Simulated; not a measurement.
The cost of calculations on AlSiNH6

AlSiNH6 (SMILES [NH2][AlH][SiH3]) has 9 atoms, and is taken here as neutral and with spin multiplicity 1. A run at the CCSD(T)/def2-TZVPP level (199 basis functions) finished in 28 s, on 2 threads of an AMD EPYC 7B13 (Zen 3). Every run below took under a minute.

Neighbour distances include: Al–Si 2.45 Å, Al–N 1.77 Å, Si–H 1.49 Å, Al–H 1.59 Å. Single points, run with an electronic-structure code. Each run used 2 threads of an AMD EPYC 7B13 (Zen 3).

Method      Basis                       Energy (hartree)  Correlation energy (hartree)  HOMO–LUMO gap (eV)  Dipole (D)  Wall time  Notes
BLYP-D4     def2-TZVPP (199 functions)  −590.33251        –                             4.48                –           1.7 s
revPBE-D4   def2-TZVPP (199 functions)  −590.23038        –                             4.49                –           1.7 s
B97M-V      def2-TZVPP (199 functions)  −590.20845        –                             4.82                –           6.0 s
r²SCAN-D4   def2-TZVPP (199 functions)  −590.25990        –                             4.97                1.60        3.5 s      also forces
HSE06-D4    def2-TZVPP (199 functions)  −590.02855        –                             5.61                –           2.4 s
PBE0-D4     def2-TZVPP (199 functions)  −590.04512        –                             6.38                –           2.2 s
r²SCAN0-D4  def2-TZVPP (199 functions)  −590.24481        –                             6.66                –           3.3 s
PBE-QIDH    def2-TZVPP (199 functions)  −589.85929        –                             –                   –           3.9 s      11 frozen orbitals
MP2         def2-QZVPP (377 functions)  −589.34153        −0.45853                      –                   –           13 s       11 frozen orbitals
RPA@PBE     def2-TZVPP (199 functions)  −589.60756        −0.78564                      –                   –           3.8 s      11 frozen orbitals
CCSD(T)     def2-TZVPP (199 functions)  −589.35309        −0.48927                      –                   –           28 s       11 frozen orbitals

On like hardware and at like settings, PBE-QIDH/def2-TZVPP took about 2.3 times as long as BLYP-D4/def2-TZVPP, RPA@PBE/def2-TZVPP about 2.2 times and CCSD(T)/def2-TZVPP about 16 times. No ratio to BLYP-D4/def2-TZVPP is drawn for r²SCAN-D4/def2-TZVPP or MP2/def2-QZVPP, since the runs differ in settings.

The CCSD(T)/def2-TZVPP run was launched with:
    dft run in.yaml --threads 2 --pin off --events-out ev --progress --plain --max-ram 4352MiB

Each time is the wall time of a single run on a host shared with other jobs, which makes it rough. The program was a development build of December 2026, and later builds may differ in speed. Unless noted, its times include a search for a lower state from other starts. The results hold for the settings shown, and need not be converged.
